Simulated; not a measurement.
AlO2 at 12 levels of theory: results, times and hardware

AlO2 has 3 atoms, and is taken here as neutral and with spin multiplicity 4, which need not be its ground state. A run at the CCSD(T)/def2-QZVPP level (184 basis functions) needed 3.4 min, on 4 threads of an Arm Neoverse V2. Every run below took under five minutes.

Neighbour distances: Al–O 1.73 Å, O–O 1.29 Å. Single points, run with an electronic-structure code.

Method     Basis                       Energy (hartree)  Correlation energy (hartree)  Dipole (D)  Wall time  Hardware                                            Notes
PBE        cc-pVDZ (46 functions)      −392.36765        –                             –           11 s       1 thread, Arm Neoverse V1                           unrestricted
r²SCAN     cc-pVDZ (46 functions)      −392.55130        –                             1.51        29 s       1 thread, Arm Neoverse V1                           unrestricted; also forces
HF         cc-pVDZ (46 functions)      −391.45643        –                             –           2.0 s      1 thread, Arm Neoverse V1                           unrestricted
B3LYP      cc-pVDZ (46 functions)      −392.65759        –                             –           11 s       1 thread, Arm Neoverse V1                           unrestricted
CAM-B3LYP  cc-pVDZ (46 functions)      −392.59248        –                             –           7.5 s      1 thread, Arm Neoverse V1                           unrestricted
HSE06      cc-pVDZ (46 functions)      −392.36101        –                             –           10 s       1 thread, Arm Neoverse V1                           unrestricted
B2PLYP     cc-pVDZ (46 functions)      −392.39706        –                             –           7.5 s      1 thread, Arm Neoverse V1                           7 frozen orbitals; unrestricted
MP2        STO-3G (19 functions)       −386.52930        −0.06773                      –           0.69 s     1 thread, Arm Neoverse V1                           no frozen orbitals; restricted open-shell
RPA@PBE    cc-pVDZ (46 functions)      −392.01536        −0.64210                      –           13 s       1 thread, Arm Neoverse V1                           7 frozen orbitals; unrestricted
CCSD       cc-pVDZ (46 functions)      −391.82729        −0.37085                      –           12 s       1 thread, Arm Neoverse V1                           7 frozen orbitals; unrestricted
CCSD(T)    cc-pVDZ (46 functions)      −391.83775        −0.38131                      –           22 s       1 thread, Arm Neoverse V1                           7 frozen orbitals; unrestricted
CCSD(T)    cc-pVTZ (94 functions)      −392.00844        −0.49094                      –           9.5 s      1 × NVIDIA H100 + 2 threads, AMD EPYC 7R13 (Zen 3)  7 frozen orbitals; unrestricted; also forces
CCSD(T)    def2-QZVPP (184 functions)  −392.06349        −0.52667                      –           3.4 min    4 threads, Arm Neoverse V2                          7 frozen orbitals; unrestricted
CCSDT(Q)   cc-pVDZ (46 functions)      −391.84245        −0.38601                      –           80 s       1 thread, Arm Neoverse V1                           7 frozen orbitals; unrestricted

No ratio to PBE/cc-pVDZ is drawn for the higher levels, because of different hardware or settings or searches for a lower state. CCSDT(Q)/cc-pVDZ lies 4.70 millihartree below CCSD(T)/cc-pVDZ.

The CCSD(T)/def2-QZVPP run was launched with:
    dft run in.yaml --threads 4 --pin off --events-out ev --progress --plain --max-ram 9574MiB

Each time is the wall time of a single run on a shared host, where other jobs can slow it. Other jobs may have used the GPU too. The program was a development build of December 2026, and later builds may differ in speed. Unless noted, its times include a search for a lower state from other starts. Results belong to these settings; their convergence is not shown here.
